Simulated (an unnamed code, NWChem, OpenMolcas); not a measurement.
Timings for BNH3OCl: PBE, CCSD(T) and more

BNH3OCl has 7 atoms, and is taken here as neutral and with spin multiplicity 1. A run at the CCSD(T)/def2-TZVPP level (177 basis functions) took 43 s in the unnamed code, on 2 threads of an Arm Neoverse V1.

Neighbour distances include: B–Cl 1.77 Å, B–O 1.61 Å, B–N 1.31 Å, O–H 0.97 to 0.98 Å. The geometry need not be a minimum. Single points, run with the unnamed code. Each run used 2 threads of an Arm Neoverse V1.

Method     Basis                       Energy (hartree)  Correlation energy (hartree)  HOMO–LUMO gap (eV)  Wall time  Notes
LDA        def2-TZVPP (177 functions)  −614.20463        –                             –                   1.1 s
PBE-D4     def2-TZVPP (177 functions)  −616.58996        –                             –                   1.8 s
B97M-V     def2-TZVPP (177 functions)  −616.81618        –                             –                   7.5 s
r²SCAN-D4  def2-TZVPP (177 functions)  −616.84491        –                             –                   3.7 s
HF         STO-3G (27 functions)       −608.29449        –                             –                   0.10 s
B3LYP-D4   def2-TZVPP (177 functions)  −616.98540        –                             –                   2.6 s
PBE0-D4    def2-TZVPP (177 functions)  −616.63044        –                             6.69                2.5 s
ωB97M-V    def2-TZVPP (177 functions)  −616.88267        –                             –                   7.0 s
PBE-QIDH   def2-TZVPP (177 functions)  −616.52193        –                             –                   4.3 s      8 frozen orbitals
MP2        def2-QZVPP (331 functions)  −616.19378        −0.81374                      –                   13 s       8 frozen orbitals
RPA@PBE    def2-TZVPP (177 functions)  −616.50073        −1.18389                      –                   4.2 s      8 frozen orbitals
CCSD(T)    def2-TZVPP (177 functions)  −616.16911        −0.80925                      –                   43 s       8 frozen orbitals

At the same numerical settings on the same kind of machine, PBE-QIDH/def2-TZVPP took about 2.4 times as long as PBE-D4/def2-TZVPP, RPA@PBE/def2-TZVPP about 2.3 times and CCSD(T)/def2-TZVPP about 24 times. No ratio to PBE-D4/def2-TZVPP is drawn for MP2/def2-QZVPP, since the runs differ in settings.

Another geometry was used too. Neighbour distances include: B–Cl 1.79 Å, B–O 1.36 Å, B–N 1.39 Å, O–H 0.96 Å. Single points, computed with OpenMolcas 26.06. Settings: def2-SVPD (114 functions). Each one ran with 1 thread of an Intel Xeon Platinum 8259CL (Cascade Lake).

Method   Energy (hartree)  Correlation energy (hartree)  HOMO–LUMO gap (eV)  Dipole (D)  Notes
PBE      −616.36906        –                             6.14                1.25        also forces
r²SCAN   −616.62868        –                             7.19                1.23        also forces
HF       −615.15629        –                             13.33               1.11        also forces
PBE0     −616.41626        –                             8.23                1.21        also forces
B2PLYP   −616.45783        –                             –                   –           8 frozen orbitals
MP2      −615.76148        −0.60519                      –                   –           8 frozen orbitals
CCSD(T)  −615.80835        −0.65206                      –                   –           8 frozen orbitals; Cholesky decomposition

The geometry is the same as just above. Single points with forces, run with NWChem 7.3.0. Settings: def2-SVPD (114 functions). Each run used 1 thread of an Intel Xeon Platinum 8259CL (Cascade Lake).

Method  Energy (hartree)  Correlation energy (hartree)  HOMO–LUMO gap (eV)  Dipole (D)  Notes
PBE     −616.36906        –                             6.14                1.25
HF      −615.15629        –                             13.33               1.11
B3LYP   −616.76372        –                             7.68                1.18
MP2     −615.76148        −0.60519                      –                   –           8 frozen orbitals

At the same numerical settings on the same kind of machine, B3LYP took about as long as PBE. No ratio to PBE is drawn for MP2, since the runs differ in settings.

Neighbour distances at the start include: B–Cl 1.86 Å, B–O 1.41 Å, B–N 1.55 Å, O–H 1.01 Å. Geometry optimisations, run with the unnamed code.

Method     Basis                      Energy (hartree)  Dipole (D)  Wall time  Hardware
r²SCAN-D4  def2-SVPD (114 functions)  −616.62992        1.30        20 s       4 threads, Arm Neoverse V1
B3LYP-D4   def2-SVP (75 functions)    −616.74293        1.14        33 s       1 thread, Arm Neoverse V1

No ratio is drawn from the two times, since the runs differ in hardware and settings.

The CCSD(T)/def2-TZVPP run was launched with:
    dft run in.yaml --threads 2 --pin off --events-out ev --progress --plain --max-ram 4352MiB

Each time is the wall time of a single run on a host shared with other jobs, which makes it rough. The unnamed code was a development build of December 2026, and later builds may differ in speed. Unless noted, its times include a search for a lower state from other starts. Results belong to these settings; their convergence is not shown here.
